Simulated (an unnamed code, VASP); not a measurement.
# The cost of calculations on CoZn3

The system is a crystal of composition CoZn3. A run at the r²SCAN level (4 atoms, 7×7×7 k mesh) finished in 2.9 min in VASP, with 1 MPI rank on an AMD EPYC (Zen 5).

Starting cell: 4 atoms, space group Fm-3m, edges of 4.184 Å, angles of 60°, 12.95 Å³ per atom. Relaxation of cell and atoms, run with the unnamed code. Settings: plane waves to 420 eV with PAW; a 14×14×14 k mesh; no spin polarisation; PBE. Result: relaxed volume 12.99 Å³/atom, no gap.

Another cell: 4 atoms, space group Fm-3m, edges of 4.609 Å, angles of 60°, 17.31 Å³ per atom. Single point, run with VASP 6.6.1. Settings: plane waves to 660 eV with PAW (Co, Zn); a 7×7×7 k mesh; no spin polarisation. r²SCAN took 2.9 min with 1 MPI rank on an AMD EPYC (Zen 5). Result: no gap, pressure −21.0 GPa.

The time of r²SCAN includes a first step with PBE, which took 44 s.

Each step of the r²SCAN run was launched with `mpirun -np 1 vasp_std > vasp.out`.

Each time is the wall time of a single run on a host shared with other jobs, which makes it rough. The unnamed code was a development build of December 2026. Results belong to these settings; their convergence is not shown here.
